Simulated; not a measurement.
# CLiSi2: results and run times by method

CLiSi2 (SMILES [Li-]1[C]2=[Si]=[Si]12) has 4 atoms, and is taken here with a charge of −1 and with spin multiplicity 1. A run at the CCSD(T)/def2-TZVPPD level (155 basis functions) finished in 43 s, on 1 thread of an Intel Xeon at 2.5 GHz (Skylake/Cascade Lake).

Neighbour distances: Si–Si 2.24 Å, Si–C 1.82 to 1.93 Å, Li–Si 2.45 Å, Li–C 1.94 Å. Single points, run with an electronic-structure code. Hardware for each run: 1 thread of an Intel Xeon at 2.5 GHz (Skylake/Cascade Lake).

| Method | Basis | Energy (hartree) | Wall time | Notes |
| --- | --- | --- | --- | --- |
| r²SCAN-D4 | def2-SVPD (80 functions) | −624.25675 | 4.5 s | no search from other starts |
| HF | STO-3G (28 functions) | −615.67506 | 2.1 s |  |

No ratio is drawn from the two times, since the runs differ in settings.

Another geometry was used too. Neighbour distances: Si–Si 2.34 Å, Si–C 1.80 to 1.91 Å, Li–Si 2.45 Å, Li–C 1.87 Å. Single point, run with an electronic-structure code. Settings: def2-TZVPPD (155 functions). CCSD(T) (11 frozen orbitals) took 43 s on 1 thread of an Intel Xeon at 2.5 GHz (Skylake/Cascade Lake). Result: energy −623.58585 hartree, correlation energy −0.47906 hartree.

The CCSD(T)/def2-TZVPPD run was launched with `dft run input.yaml --threads 1 --pin off --max-ram 2610MiB --events-out events.jsonl --progress --plain --runs-dir runs`.

Each time is the wall time of a single run on a shared host, where other jobs can slow it. The program was a development build of December 2026, and later builds may differ in speed. Unless noted, its times include a search for a lower state from other starts. The results hold for the settings shown, and need not be converged.
